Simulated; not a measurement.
# The cost of calculations on CH6AlFN2

CH6AlFN2 (SMILES C[NH][Al]([NH2])[F]) has 11 atoms, and is taken here as neutral and with spin multiplicity 1. A geometry optimisation at the BHLYP-D4/def2-SVP level (104 basis functions) finished in 34 s, on 1 thread of an Intel Xeon Platinum 8488C (Sapphire Rapids). Every run below took under a minute.

Neighbour distances at the start include: Al–F 1.68 Å, Al–N 1.77 to 1.78 Å, C–N 1.45 Å, N–H 1.02 Å. Geometry optimisation, computed with an electronic-structure code. Settings: def2-SVP (104 functions). BHLYP-D4 took 34 s on 1 thread of an Intel Xeon Platinum 8488C (Sapphire Rapids). Result: energy −493.25005 hartree, dipole 2.28 D.

Neighbour distances at the start include: Al–F 1.78 Å, Al–N 1.91 to 2.02 Å, C–N 1.49 Å, N–H 0.98 to 1.04 Å. Geometry optimisation, run with an electronic-structure code. Settings: 6-31G* (91 functions). r²SCAN-D4 took 13 s on 2 threads of an AMD EPYC 9R45 (Zen 5). Result: energy −493.44929 hartree, dipole 2.12 D.

The BHLYP-D4/def2-SVP run was launched with `dft run input.yaml --threads 1 --pin off --max-ram 2560MiB --backend cpu --events-out ev --progress --plain --runs-dir out`.

Each time is the wall time of a single run on a shared host, where other jobs can slow it. The program was a development build of December 2026, and later builds may differ in speed. Unless noted, its times include a search for a lower state from other starts. The results hold for the settings shown, and need not be converged.
